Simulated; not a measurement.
# What PBE and r²SCAN cost for NbNi3

The system is a crystal of composition NbNi3. A relaxation of cell and atoms at the r²SCAN level (8 atoms, 10×8×8 k mesh) took 4.4 min, on 4 threads of an Arm Neoverse V1. Every run below took under five minutes.

Starting cell: 8 atoms, space group Pmmn, edges of 4.246, 5.109 and 4.570 Å, angles of 90°, 12.39 Å³ per atom. Relaxations of cell and atoms, run with an electronic-structure code. Settings: a 10×8×8 k mesh; no spin polarisation.
- PBE (plane waves to 420 eV with PAW): 4.5 min on 1 thread of an Arm Neoverse V2; relaxed volume 12.39 Å³/atom, no gap
- r²SCAN (plane waves to 500 eV with PAW): 4.4 min on 4 threads of an Arm Neoverse V1; relaxed volume 12.04 Å³/atom, no gap

No ratio is drawn from the two times, since the runs differ in hardware and settings.

The r²SCAN run was launched with `dft run input.yaml --threads 4 --pin off --max-ram 8192MiB --backend cpu --events-out ev --progress --plain --runs-dir out`.

Each time is the wall time of a single run on a shared host, where other jobs can slow it. The program was a development build of December 2026, and later builds may differ in speed. Results belong to these settings; their convergence is not shown here.
